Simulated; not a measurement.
# GaH4SOF at 4 levels of theory: results, times and hardware

GaH4SOF (SMILES [OH][GaH-]([F])[SH2+]) has 8 atoms, and is taken here as neutral and with spin multiplicity 1. A run at the CCSD(T)/def2-SVP level (98 basis functions) needed 13 s, on 2 threads of an Intel Xeon at 2.5 GHz (Skylake/Cascade Lake).

Neighbour distances include: Ga–S 2.66 Å, Ga–F 1.79 Å, Ga–O 1.81 Å, Ga–H 1.55 Å. Single points, computed with an electronic-structure code. Each run used 2 threads of an Intel Xeon at 2.5 GHz (Skylake/Cascade Lake).
- PBE0 (def2-TZVPD, 216 functions; also forces): 34 s; energy −2500.12279 hartree, HOMO–LUMO gap 7.95 eV, dipole 3.04 D
- MP2 (def2-TZVPP, 208 functions; 16 frozen orbitals): 9.6 s; energy −2498.50780 hartree, correlation energy −0.92388 hartree
- CCSD(T) (def2-SVP, 98 functions; 16 frozen orbitals): 13 s; energy −2497.75034 hartree, correlation energy −0.77936 hartree

No ratio to PBE0/def2-TZVPD is drawn for MP2/def2-TZVPP or CCSD(T)/def2-SVP, since the runs differ in settings.

Another geometry was used too. Neighbour distances include: Ga–S 2.55 Å, Ga–F 1.77 Å, Ga–O 1.74 Å, Ga–H 1.51 Å. Single point, computed with an electronic-structure code. Settings: def2-SVP (98 functions); no search from other starts. r²SCAN-D4 took 3.6 s on 2 threads of an Intel Xeon at 2.5 GHz (Skylake/Cascade Lake). Result: energy −2499.96622 hartree.

The CCSD(T)/def2-SVP run was launched with `dft run input.yaml --threads 2 --pin off --max-ram 4350MiB --events-out events.jsonl --progress --plain --runs-dir runs`.

Times are wall-clock times, each measured once on a shared host, where other jobs can slow it. The times of the program are those of a development build of December 2026. Unless noted, its times include a search for a lower state from other starts. Results belong to these settings; their convergence is not shown here.
